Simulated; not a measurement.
# Cd2SF2 at 12 levels of theory: results, times and hardware

Cd2SF2 has 5 atoms, and is taken here as neutral and with spin multiplicity 1. A run at the CCSD(T)/def2-SVP level (108 basis functions) needed 24 s, on 4 threads of an Arm Neoverse V1, building on an earlier run. Every run below took under a minute.

Neighbour distances: Cd–Cd 3.47 Å, Cd–S 2.32 Å, Cd–F 1.93 Å. Single points, computed with an electronic-structure code. Settings: no search from other starts. Hardware for each run: 4 threads of an Arm Neoverse V1.

| Method | Basis | Energy (hartree) | Correlation energy (hartree) | HOMO–LUMO gap (eV) | Dipole (D) | Wall time | Notes |
| --- | --- | --- | --- | --- | --- | --- | --- |
| LDA | def2-TZVP (179 functions) | −930.40791 | – | 3.35 | – | 0.95 s | core potential; started from an earlier run |
| PBE-D4 | def2-TZVP (179 functions) | −933.27415 | – | 3.43 | – | 1.6 s | core potential; started from an earlier run |
| B97M-V | def2-TZVP (179 functions) | −933.42928 | – | 3.79 | – | 7.5 s | core potential; started from an earlier run |
| r²SCAN-D4 | def2-TZVP (179 functions) | −933.62633 | – | 3.90 | 2.30 | 4.8 s | core potential; started from an earlier run; also forces |
| HF | STO-3G (73 functions) | −11412.57804 | – | 13.41 | – | 0.65 s |  |
| B3LYP-D4 | def2-TZVP (179 functions) | −933.74984 | – | 4.90 | – | 2.7 s | core potential; started from an earlier run |
| CAM-B3LYP-D4 | def2-TZVP (179 functions) | −933.52273 | – | 7.61 | – | 2.9 s | core potential; started from an earlier run |
| PBE0-D4 | def2-TZVP (179 functions) | −933.27543 | – | 5.45 | – | 2.7 s | core potential; started from an earlier run |
| PBE-QIDH | def2-TZVP (179 functions) | −932.92280 | – | – | – | 4.6 s | 7 frozen orbitals; core potential; started from an earlier run |
| MP2 | def2-TZVP (179 functions) | −932.01961 | −1.68434 | – | – | 2.2 s | 7 frozen orbitals; core potential; started from an earlier run |
| RPA@PBE | def2-TZVP (179 functions) | −932.57216 | −2.33370 | – | – | 4.9 s | 7 frozen orbitals; core potential; started from an earlier run |
| CCSD(T) | def2-SVP (108 functions) | −931.11445 | −1.24600 | – | – | 24 s | 7 frozen orbitals; core potential; started from an earlier run |

No ratio to PBE-D4/def2-TZVP is drawn for the higher levels, because of different settings or a start from an earlier run.

The CCSD(T)/def2-SVP run was launched with `dft run in.yaml --threads 4 --pin off --events-out ev --progress --plain --max-ram 3916MiB`.

Each time is the wall time of a single run on a host shared with other jobs, which makes it rough. The times of the program are those of a development build of December 2026. The results hold for the settings shown, and need not be converged.
